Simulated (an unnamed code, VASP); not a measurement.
Rb3LuF6: results and run times by method

The system is a crystal of composition Rb3LuF6. A relaxation of cell and atoms at the r²SCAN+rVV10 level (10 atoms, 4×4×4 k mesh) took 27 s in the unnamed code, on 4 threads of an Intel Xeon 6975P-C (Granite Rapids).

Starting cell: 10 atoms, space group R-3, edges of 6.548 Å, angles of 61.7°, 20.60 Å³ per atom. Relaxation of cell and atoms, computed with the unnamed code. Settings: plane waves to 500 eV with PAW; a 4×4×4 k mesh; no spin polarisation. r²SCAN+rVV10 took 27 s on 4 threads of an Intel Xeon 6975P-C (Granite Rapids). Result: relaxed volume 20.13 Å³/atom, gap 5.73 eV.

The cell is the same as at the start above. Single point with forces, stress and fields on a grid, run with VASP 6.6.1. Settings: plane waves to 600 eV with PAW (F, Lu, Rb_sv); a 4×4×4 k mesh; no spin polarisation; PBEsol. Result: gap 5.18 eV, pressure 0.2 GPa, largest force 0.083 eV/Å.

The r²SCAN+rVV10 run was launched with:
    dft run input.yaml --threads 4 --pin off --max-ram 4608MiB --backend cpu --events-out ev --progress --plain --runs-dir out

Times are wall-clock times, each measured once on a host shared with other jobs, which makes it rough. The times of the unnamed code are those of a development build of December 2026. Gaps are read on the k mesh, which can miss the band edges. The results hold for the settings shown, and need not be converged.
